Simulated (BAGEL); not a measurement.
C2H2ClFSi at 3 levels of theory: results, times and hardware

C2H2ClFSi (SMILES C#C[SiH](F)Cl) has 7 atoms, and is taken here as neutral and with spin multiplicity 1. A run at the B3LYP/cc-pVDZ level (88 basis functions) finished in 11 s in BAGEL, on 1 thread of an Arm Neoverse V2.

Neighbour distances include: Si–Cl 2.03 Å, Si–F 1.59 Å, Si–C 1.81 Å, C–C 1.21 Å. Single points, run with BAGEL 1.2.2. Settings: cc-pVDZ (88 functions); density fitting with qzvpp-jkfit. Each one ran with 1 thread of an Arm Neoverse V2.

Method  Energy (hartree)  HOMO–LUMO gap (eV)  Dipole (D)  Wall time
HF      −924.83774        14.62               2.45        1.8 s
B3LYP   −927.03009        7.64                2.04        11 s
PBE0    −926.53419        8.10                2.11        6.9 s

No ratio to HF is drawn for B3LYP or PBE0, because of a very short run.

The B3LYP run was launched with:
    BAGEL_NUM_THREADS=1 BAGEL input.json > input.out

Times are wall-clock times, each measured once on a host shared with other jobs, which makes it rough. Results belong to these settings; their convergence is not shown here.
